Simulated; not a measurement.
# FeCl3 at 3 levels of theory: results, times and hardware

FeCl3 has 4 atoms, and is taken here with a charge of −1 and with spin multiplicity 5, which need not be its ground state. A run at the PBE0-D4/def2-TZVPD level (186 basis functions) needed 16 s, on 4 threads of an Arm Neoverse V1, building on an earlier run. Every run below took under a minute.

Neighbour distances: Fe–Cl 2.14 Å. Single points, run with an electronic-structure code. Settings: def2-TZVPD (186 functions); unrestricted; no search from other starts; started from an earlier run. Each one ran with 4 threads of an Arm Neoverse V1.
- PBE-D4: 3.9 s; energy −2643.85279 hartree
- r²SCAN-D4: 11 s; energy −2644.54882 hartree
- PBE0-D4: 16 s; energy −2643.97518 hartree

No ratio to PBE-D4 is drawn for r²SCAN-D4 or PBE0-D4, because of a start from an earlier run.

The PBE0-D4 run was launched with `dft run in.yaml --threads 4 --pin off --events-out ev --progress --plain --max-ram 3916MiB`.

Times are wall-clock times, each measured once on a shared host, where other jobs can slow it. The program was a development build of December 2026, and later builds may differ in speed. The results hold for the settings shown, and need not be converged.
